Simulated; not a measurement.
# What HF and r²SCAN cost for CH3CuGeSi

CH3CuGeSi has 7 atoms, and is taken here as neutral and with spin multiplicity 1. A run at the r²SCAN-D4/def2-SVP level (110 basis functions) needed 1.5 s, on 2 threads of an Intel Xeon 6975P-C (Granite Rapids). Every run below took under ten seconds.

Neighbour distances include: Cu–Ge 2.75 Å, Ge–Si 2.38 Å, Ge–C 1.97 Å, Cu–C 1.99 Å. Single points, run with an electronic-structure code. Hardware for each run: 2 threads of an Intel Xeon 6975P-C (Granite Rapids).

| Method | Basis | Energy (hartree) | HOMO–LUMO gap (eV) | Wall time | Notes |
| --- | --- | --- | --- | --- | --- |
| r²SCAN-D4 | def2-SVP (110 functions) | −4046.15653 | 1.99 | 1.5 s | no search from other starts |
| HF | STO-3G (53 functions) | −3996.70457 | – | 2.3 s |  |

No ratio is drawn from the two times, since the runs differ in settings.

The r²SCAN-D4/def2-SVP run was launched with `dft run input.yaml --threads 2 --pin off --max-ram 4350MiB --events-out events.jsonl --progress --plain --runs-dir runs`.

Times are wall-clock times, each measured once on a shared host, where other jobs can slow it. The program was a development build of December 2026, and later builds may differ in speed. Unless noted, its times include a search for a lower state from other starts. Results belong to these settings; their convergence is not shown here.
